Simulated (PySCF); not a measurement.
# Timings for C6H14N: LC-ωPBE and PBE0

C6H14N (SMILES C[NH+]1CCCCC1) has 21 atoms, and is taken here with a charge of +1 and with spin multiplicity 1. An NMR calculation at the PBE0/pcSseg-1 level (189 basis functions) needed 27 s in PySCF, on 1 thread of an Intel Xeon Platinum 8488C (Sapphire Rapids).

Neighbour distances: C–N 1.47 to 1.49 Å, C–C 1.52 to 1.53 Å, N–H 1.03 Å, C–H 1.09 Å. NMR calculations, computed with PySCF 2.14.0 (with in-house routines). Settings: pcSseg-1 (189 functions); density fitting; continuum solvent, cyclohexane. Hardware for each run: 1 thread of an Intel Xeon Platinum 8488C (Sapphire Rapids).
- LC-ωPBE: 35 s; mean C shielding 151.5 ppm, mean H shielding 29.08 ppm, HOMO–LUMO gap 15.15 eV
- PBE0: 27 s; mean C shielding 145.6 ppm, mean H shielding 28.97 ppm, HOMO–LUMO gap 10.11 eV

Each time is the wall time of a single run on a shared host, where other jobs can slow it. The results hold for the settings shown, and need not be converged.
